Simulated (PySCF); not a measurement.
# The cost of calculations on C4H10NO

C4H10NO (SMILES CC(=O)[NH+](C)C) has 16 atoms, and is taken here with a charge of +1 and with spin multiplicity 1. A run at the PBE0-D3(BJ)/def2-TZVP level (246 basis functions) needed 14 s in PySCF, on 1 thread of an Arm Neoverse V2. Every run below took under a minute.

Neighbour distances include: C–O 1.18 Å, C–N 1.49 to 1.56 Å, C–C 1.48 Å, N–H 1.03 Å. Single points, computed with PySCF 2.14.0 (with in-house routines). Settings: def2-TZVP (246 functions); density fitting. Each run used 1 thread of an Arm Neoverse V2.

| Method | Energy (hartree) | HOMO–LUMO gap (eV) | Wall time |
| --- | --- | --- | --- |
| PBE-D3(BJ) | −287.92607 | 4.86 | 30 s |
| TPSS-D3(BJ) | −288.34079 | 5.11 | 53 s |
| HF | −286.48416 | 16.00 | 5.0 s |
| BHandHLYP | −288.10270 | 10.53 | 14 s |
| PBE0-D3(BJ) | −287.94930 | 7.66 | 14 s |

With matching settings and hardware, PBE0-D3(BJ) took about 0.45 times as long as PBE-D3(BJ). A ratio under one can come from fewer iterations or a quieter host. No ratio to PBE-D3(BJ) is drawn for TPSS-D3(BJ), since the runs differ in settings.

Each time is the wall time of a single run on a host shared with other jobs, which makes it rough. Results belong to these settings; their convergence is not shown here.
